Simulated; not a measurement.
# C3H11PSi2 at 2 levels of theory: results, times and hardware

C3H11PSi2 (SMILES [SiH3][SiH](P)C1CC1) has 17 atoms, and is taken here as neutral and with spin multiplicity 1. A run at the r²SCAN-D4/def2-SVP level (151 basis functions) needed 3.3 s, on 4 threads of an Arm Neoverse V1. Every run below took under ten seconds.

Neighbour distances include: Si–P 2.26 Å, Si–Si 2.33 Å, Si–C 1.89 Å, C–C 1.49 to 1.50 Å. Single points, run with an electronic-structure code. Hardware for each run: 4 threads of an Arm Neoverse V1.
- r²SCAN-D4 (def2-SVP, 151 functions; no search from other starts): 3.3 s; energy −1040.71517 hartree
- HF (STO-3G, 53 functions): 0.40 s; energy −1026.74362 hartree

No ratio is drawn from the two times, since the runs differ in settings.

The r²SCAN-D4/def2-SVP run was launched with `dft run input.yaml --threads 4 --pin off --max-ram 7830MiB --events-out events.jsonl --progress --plain --runs-dir runs`.

Times are wall-clock times, each measured once on a host shared with other jobs, which makes it rough. The program was a development build of December 2026, and later builds may differ in speed. Unless noted, its times include a search for a lower state from other starts. The results hold for the settings shown, and need not be converged.
